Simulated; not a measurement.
Timings for BClF3: PBE and PBE0

BClF3 has 5 atoms, and is taken here as neutral and with spin multiplicity 2. A geometry optimisation at the PBE0-D4/6-31G* level (79 basis functions) finished in 76 s, on 2 threads of an Arm Neoverse V1.

Neighbour distances at the start: Cl–F 1.59 Å, B–F 1.31 Å. No bond of normal length joins BF2 and ClF, which come within 2.52 Å. Geometry optimisation, run with an electronic-structure code. Settings: 6-31G* (79 functions); unrestricted. PBE0-D4 took 76 s on 2 threads of an Arm Neoverse V1. Result: energy −784.20805 hartree, dipole 0.10 D.

Neighbour distances at the start: Cl–F 1.60 Å, B–F 1.31 Å. No bond of normal length joins BF2 and ClF, which come within 3.05 Å. Geometry optimisation, computed with an electronic-structure code. Settings: def2-SVP (74 functions); unrestricted. PBE took 37 s on 2 threads of an Arm Neoverse V1. Result: energy −783.72682 hartree, dipole 2.17 D.

The PBE0-D4/6-31G* run was launched with:
    dft run input.yaml --threads 2 --pin off --max-ram 3072MiB --backend cpu --events-out ev --progress --plain --runs-dir out

Times are wall-clock times, each measured once on a host shared with other jobs, which makes it rough. The program was a development build of December 2026, and later builds may differ in speed. Unless noted, its times include a search for a lower state from other starts. Results belong to these settings; their convergence is not shown here.
